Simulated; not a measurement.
# Timings for TaH4O3ClF2: PBE and PBE0

TaH4O3ClF2 has 11 atoms, and is taken here as neutral and with spin multiplicity 1. A geometry optimisation at the PBE0-D4/def2-SVP level (140 basis functions) took 34 s, on 4 threads of an Arm Neoverse V2. Every run below took under a minute.

Neighbour distances at the start include: Ta–Cl 2.29 Å, Ta–F 1.90 Å, Ta–O 1.89 to 1.99 Å, F–H 0.93 Å. No bond of normal length joins TaH3O3ClF and HF, which come within 2.20 Å. Geometry optimisation, run with an electronic-structure code. Settings: def2-SVP (140 functions); core potential. PBE0-D4 took 34 s on 4 threads of an Arm Neoverse V2. Result: energy −944.22527 hartree, dipole 3.56 D.

Neighbour distances at the start include: Ta–Cl 2.47 Å, Ta–F 1.89 Å, Ta–O 1.89 to 1.92 Å, F–H 0.93 Å. No bond of normal length joins TaH3O3ClF and HF, which come within 2.56 Å. Geometry optimisation, run with an electronic-structure code. Settings: def2-SVP (140 functions); core potential. PBE-D4 took 21 s on 4 threads of an Arm Neoverse V1. Result: energy −944.25482 hartree, dipole 2.13 D.

The PBE0-D4 run was launched with `dft run input.yaml --threads 4 --pin off --max-ram 5120MiB --backend cpu --events-out ev --progress --plain --runs-dir out`.

Each time is the wall time of a single run on a host shared with other jobs, which makes it rough. The program was a development build of December 2026, and later builds may differ in speed. Unless noted, its times include a search for a lower state from other starts. The results hold for the settings shown, and need not be converged.
